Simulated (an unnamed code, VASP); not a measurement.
# CaZn2S3 at 2 levels of theory: results, times and hardware

The system is a crystal of composition CaZn2S3. A relaxation of cell and atoms at the r²SCAN+rVV10 level (6 atoms, 6×6×6 k mesh) needed 2.6 min in the unnamed code, on 2 threads of an AMD EPYC 7R13 (Zen 3).

Starting cell: 6 atoms, space group Cmmm, edges of 8.356, 8.356 and 3.516 Å, angles of 90°, 90° and 148.4°, 21.41 Å³ per atom. Relaxation of cell and atoms, computed with the unnamed code. Further output: fields on a grid. Settings: plane waves to 500 eV with PAW; a 6×6×6 k mesh; no spin polarisation. r²SCAN+rVV10 took 2.6 min on 2 threads of an AMD EPYC 7R13 (Zen 3). Result: relaxed volume 23.37 Å³/atom, no gap.

Starting cell: 6 atoms, space group Cmmm, edges of 7.420, 7.420 and 4.297 Å, angles of 90°, 90° and 142.1°, 24.22 Å³ per atom. Relaxation of cell and atoms, computed with VASP 6.6.1. Settings: plane waves to 500 eV with PAW (Ca_sv, S, Zn); a 6×6×6 k mesh; no spin polarisation; PBEsol. Result: relaxed volume 21.09 Å³/atom, no gap.

The r²SCAN+rVV10 run was launched with `dft run input.yaml --threads 2 --pin off --max-ram 29491MiB --backend cpu --events-out ev --progress --plain --runs-dir out`.

Times are wall-clock times, each measured once on a shared host, where other jobs can slow it. The times of the unnamed code are those of a development build of December 2026. Results belong to these settings; their convergence is not shown here.
